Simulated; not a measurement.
How long does r²SCAN take for C5H3ClFP?

C5H3ClFP (SMILES Fc1cccc(Cl)p1) has 11 atoms, and is taken here as neutral and with spin multiplicity 1. A run at the r²SCAN-D4/def2-SVP level (135 basis functions) took 3.6 s, on 2 threads of an Arm Neoverse V2. Every run below took under ten seconds.

Neighbour distances include: C–Cl 1.73 Å, C–P 1.74 Å, C–F 1.35 Å, C–C 1.38 to 1.39 Å. Single points, run with an electronic-structure code. Hardware for each run: 2 threads of an Arm Neoverse V2.

Method     Basis                     Energy (hartree)  HOMO–LUMO gap (eV)  Wall time  Notes
r²SCAN-D4  def2-SVP (135 functions)  −1093.03881       3.96                3.6 s      no search from other starts
HF         STO-3G (51 functions)     −1078.26915       –                   0.30 s

No ratio is drawn from the two times, since the runs differ in settings.

The r²SCAN-D4/def2-SVP run was launched with:
    dft run input.yaml --threads 2 --pin off --max-ram 5220MiB --events-out events.jsonl --progress --plain --runs-dir runs

Each time is the wall time of a single run on a shared host, where other jobs can slow it. The times of the program are those of a development build of December 2026. Unless noted, its times include a search for a lower state from other starts. Results belong to these settings; their convergence is not shown here.
